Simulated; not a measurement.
# The cost of calculations on BP2H6F

BP2H6F (SMILES [BH3-][PH+](F)P) has 10 atoms, and is taken here as neutral and with spin multiplicity 1. A run at the r²SCAN-D4/def2-SVP level (94 basis functions) finished in 6.3 s, on 1 thread of an AMD EPYC (Zen 3). Every run below took under ten seconds.

Neighbour distances include: P–P 2.18 Å, P–F 1.62 Å, B–P 1.94 Å, P–H 1.40 Å. Single points, computed with an electronic-structure code. Each one ran with 1 thread of an AMD EPYC (Zen 3).

| Method | Basis | Energy (hartree) | Wall time | Notes |
| --- | --- | --- | --- | --- |
| r²SCAN-D4 | def2-SVP (94 functions) | −810.57122 | 6.3 s | no search from other starts |
| HF | STO-3G (34 functions) | −799.70672 | 0.66 s |  |

No ratio is drawn from the two times, since the runs differ in settings.

The r²SCAN-D4/def2-SVP run was launched with `dft run input.yaml --threads 1 --pin off --max-ram 2610MiB --events-out events.jsonl --progress --plain --runs-dir runs`.

Each time is the wall time of a single run on a shared host, where other jobs can slow it. The program was a development build of December 2026, and later builds may differ in speed. Unless noted, its times include a search for a lower state from other starts. Results belong to these settings; their convergence is not shown here.
